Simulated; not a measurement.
# CH5FSSi at 11 levels of theory: results, times and hardware

CH5FSSi (SMILES F[SiH2]CS) has 9 atoms, and is taken here as neutral and with spin multiplicity 1. A run at the CCSD(T)/def2-TZVPP level (216 basis functions) finished in 71 s, on 2 threads of an AMD EPYC 7B13 (Zen 3). Every run below took under five minutes.

Neighbour distances include: Si–F 1.60 Å, C–S 1.81 Å, Si–C 1.86 Å, S–H 1.34 Å. Single points, run with an electronic-structure code. Each one ran with 2 threads of an AMD EPYC 7B13 (Zen 3).

| Method | Basis | Energy (hartree) | Correlation energy (hartree) | HOMO–LUMO gap (eV) | Dipole (D) | Wall time | Notes |
| --- | --- | --- | --- | --- | --- | --- | --- |
| BLYP-D4 | def2-TZVPP (216 functions) | −828.76144 | – | 4.84 | – | 2.2 s |  |
| revPBE-D4 | def2-TZVPP (216 functions) | −828.62363 | – | 4.93 | – | 2.2 s |  |
| B97M-V | def2-TZVPP (216 functions) | −828.57679 | – | 5.46 | – | 8.5 s |  |
| r²SCAN-D4 | def2-TZVPP (216 functions) | −828.66920 | – | 5.51 | 1.59 | 4.6 s | also forces |
| HSE06-D4 | def2-TZVPP (216 functions) | −828.36442 | – | 6.22 | – | 3.5 s |  |
| LC-ωPBE | def2-TZVPP (216 functions) | −828.50723 | – | 11.93 | – | 2.7 s |  |
| PBE0-D4 | def2-TZVPP (216 functions) | −828.38556 | – | 7.00 | – | 3.0 s |  |
| PBE-QIDH | def2-TZVPP (216 functions) | −828.19587 | – | – | – | 5.5 s | 12 frozen orbitals |
| MP2 | def2-QZVPP (404 functions) | −827.64938 | −0.78783 | – | – | 19 s | 12 frozen orbitals |
| RPA@PBE | def2-TZVPP (216 functions) | −827.99206 | −1.21115 | – | – | 5.0 s | 12 frozen orbitals |
| CCSD(T) | def2-TZVPP (216 functions) | −827.63280 | −0.79875 | – | – | 71 s | 12 frozen orbitals |

With matching settings and hardware, PBE-QIDH/def2-TZVPP took about 2.6 times as long as BLYP-D4/def2-TZVPP, RPA@PBE/def2-TZVPP about 2.3 times and CCSD(T)/def2-TZVPP about 33 times. No ratio to BLYP-D4/def2-TZVPP is drawn for r²SCAN-D4/def2-TZVPP or MP2/def2-QZVPP, since the runs differ in settings.

The CCSD(T)/def2-TZVPP run was launched with `dft run in.yaml --threads 2 --pin off --events-out ev --progress --plain --max-ram 4352MiB`.

Each time is the wall time of a single run on a shared host, where other jobs can slow it. The program was a development build of December 2026, and later builds may differ in speed. Unless noted, its times include a search for a lower state from other starts. The results hold for the settings shown, and need not be converged.
